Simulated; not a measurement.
# ScCuO2: results and run times by method

The system is a crystal of composition ScCuO2. A run at the HSE06 level (8 atoms, 6×6×2 k mesh) needed 1.9 min, on one NVIDIA H100 GPU and 2 threads of an AMD EPYC 7R13 (Zen 3). Every run below took under five minutes.

Cell: 8 atoms, space group P6_3/mmc, edges of 3.216, 3.216 and 11.351 Å, angles of 90°, 90° and 120°, 12.71 Å³ per atom. Single points with forces and stress, run with an electronic-structure code. Settings: no spin polarisation.

| Method | Basis | k mesh | Gap (eV) | Pressure (GPa) | Largest force (eV/Å) | Wall time | Hardware | Notes |
| --- | --- | --- | --- | --- | --- | --- | --- | --- |
| PBE | PAW, 420 eV | 12×12×2 | 2.35 | 3.5 | 0.097 | 7.3 s | 2 threads, AMD EPYC 7R13 (Zen 3) | also bands on a path |
| r²SCAN | PAW, 500 eV | 9×9×2 | 2.63 | 0.0 | 0.000 | 8.0 s | 2 threads, Arm Neoverse V2 |  |
| HSE06 | PAW, 420 eV | 6×6×2 | 3.67 | 0.8 | 0.209 | 1.9 min | 1 × NVIDIA H100 + 2 threads, AMD EPYC 7R13 (Zen 3) | also bands on a path and fields on a grid |
| PBE0 | PAW, 420 eV | 6×6×2 | 4.40 | 0.7 | 0.205 | 93 s | 1 × NVIDIA H100 + 2 threads, AMD EPYC 7R13 (Zen 3) | also bands on a path and fields on a grid |

No ratio to PBE is drawn for r²SCAN, HSE06 or PBE0, since the runs differ in hardware and settings.

Starting cell: 8 atoms, space group P6_3/mmc, edges of 3.215, 3.215 and 11.386 Å, angles of 90°, 90° and 120°, 12.74 Å³ per atom. Relaxations of cell and atoms, computed with an electronic-structure code. Settings: a 12×12×4 k mesh; no spin polarisation. Each run used 2 threads of an AMD EPYC 9R45 (Zen 5).

| Method | Basis | Relaxed volume (Å³/atom) | Gap (eV) | Wall time |
| --- | --- | --- | --- | --- |
| PBE | PAW (an earlier set), 420 eV | 13.02 | 2.36 | 20 s |
| r²SCAN | PAW (an earlier set), 500 eV | 12.72 | 2.57 | 27 s |

No cost ratio is given, since the runs differ in settings.

The r²SCAN (relaxation) run was launched with `dft run input.yaml --threads 2 --pin off --max-ram 5632MiB --backend cpu --events-out ev --progress --plain --runs-dir out`.

Times are wall-clock times, each measured once on a shared host, where other jobs can slow it. Other jobs may have used the GPU too. The times of the program are those of a development build of December 2026. Gaps are read on the k mesh, which can miss the band edges. Results belong to these settings; their convergence is not shown here.
